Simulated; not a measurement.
How long does CCSD(T) take for C2OSi?

C2OSi (SMILES [C]#C[Si-]=O) has 4 atoms, and is taken here with a charge of −1 and with spin multiplicity 2. A run at the CCSD(T)/def2-SVPD level (87 basis functions) finished in 23 s, on 1 thread of an Arm Neoverse V1. Every run below took under a minute.

Neighbour distances: Si–O 1.57 Å, Si–C 1.76 Å, C–C 1.27 Å. Single points, computed with an electronic-structure code. Settings: unrestricted. Each run used 1 thread of an Arm Neoverse V1.

Method   Basis                        Energy (hartree)  Correlation energy (hartree)  Wall time  Notes
PBE0     def2-TZVPD (157 functions)   −440.63614        –                             8.4 s      also forces
MP2      def2-TZVPPD (162 functions)  −440.15387        −0.62869                      9.3 s      8 frozen orbitals
CCSD(T)  def2-SVPD (87 functions)     −439.81451        −0.57194                      23 s       8 frozen orbitals

No ratio to PBE0/def2-TZVPD is drawn for MP2/def2-TZVPPD or CCSD(T)/def2-SVPD, since the runs differ in settings.

Another geometry was used too. Neighbour distances: Si–O 1.54 Å, Si–C 1.84 Å, C–C 1.24 Å. Single point, computed with an electronic-structure code. Settings: def2-SVPD (87 functions); unrestricted; no search from other starts. r²SCAN-D4 took 4.2 s on 1 thread of an Arm Neoverse V1. Result: energy −440.55091 hartree.

The CCSD(T)/def2-SVPD run was launched with:
    dft run input.yaml --threads 1 --pin off --max-ram 2610MiB --events-out events.jsonl --progress --plain --runs-dir runs

Each time is the wall time of a single run on a shared host, where other jobs can slow it. The times of the program are those of a development build of December 2026. Unless noted, its times include a search for a lower state from other starts. The results hold for the settings shown, and need not be converged.
